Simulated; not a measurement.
# How long does r²SCAN take for C4H4Zn?

C4H4Zn has 9 atoms, and is taken here as neutral and with spin multiplicity 1. A run at the r²SCAN-D4/def2-SVP level (107 basis functions) needed 3.9 s, on 2 threads of an Intel Xeon at 2.5 GHz (Skylake/Cascade Lake). Every run below took under ten seconds.

Neighbour distances: C–C 1.21 to 1.42 Å, C–H 1.05 to 1.09 Å. No bond of normal length joins C4H4 and Zn, which come within 2.48 Å. Single points, run with an electronic-structure code. Each one ran with 2 threads of an Intel Xeon at 2.5 GHz (Skylake/Cascade Lake).

| Method | Basis | Energy (hartree) | HOMO–LUMO gap (eV) | Wall time | Notes |
| --- | --- | --- | --- | --- | --- |
| r²SCAN-D4 | def2-SVP (107 functions) | −1933.61563 | 2.47 | 3.9 s | no search from other starts |
| HF | STO-3G (42 functions) | −1908.96528 | – | 6.9 s |  |

No ratio is drawn from the two times, since the runs differ in settings.

The r²SCAN-D4/def2-SVP run was launched with `dft run input.yaml --threads 2 --pin off --max-ram 4350MiB --events-out events.jsonl --progress --plain --runs-dir runs`.

Each time is the wall time of a single run on a shared host, where other jobs can slow it. The program was a development build of December 2026, and later builds may differ in speed. Unless noted, its times include a search for a lower state from other starts. The results hold for the settings shown, and need not be converged.
